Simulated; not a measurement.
# What r²SCAN and CCSD(T) cost for C2H7GeNSi

C2H7GeNSi (SMILES C#C[SiH2][GeH2][NH2]) has 12 atoms, and is taken here as neutral and with spin multiplicity 1. A run at the CCSD(T)/def2-SVP level (127 basis functions) finished in 9.0 s, on 2 threads of an AMD EPYC 9R45 (Zen 5). Every run below took under ten seconds.

Neighbour distances include: Ge–Si 2.40 Å, Ge–N 1.86 Å, Si–C 1.84 Å, C–C 1.22 Å. Single points, run with an electronic-structure code. Hardware for each run: 2 threads of an AMD EPYC 9R45 (Zen 5).
- MP2 (def2-TZVPP, 281 functions; 17 frozen orbitals): 4.8 s; energy −2499.48181 hartree, correlation energy −0.90031 hartree
- CCSD(T) (def2-SVP, 127 functions; 17 frozen orbitals): 9.0 s; energy −2498.88083 hartree, correlation energy −0.82537 hartree

No cost ratio is given, since the runs differ in settings.

Another geometry was used too. Neighbour distances include: Ge–Si 2.34 Å, Ge–N 1.83 Å, Si–C 1.85 Å, C–C 1.20 Å. Single point, run with an electronic-structure code. Settings: def2-SVP (127 functions); no search from other starts. r²SCAN-D4 took 1.1 s on 2 threads of an AMD EPYC 9R45 (Zen 5). Result: energy −2501.04235 hartree, HOMO–LUMO gap 5.01 eV.

The CCSD(T)/def2-SVP run was launched with `dft run input.yaml --threads 2 --pin off --max-ram 5220MiB --events-out events.jsonl --progress --plain --runs-dir runs`.

Each time is the wall time of a single run on a host shared with other jobs, which makes it rough. The times of the program are those of a development build of December 2026. Unless noted, its times include a search for a lower state from other starts. Results belong to these settings; their convergence is not shown here.
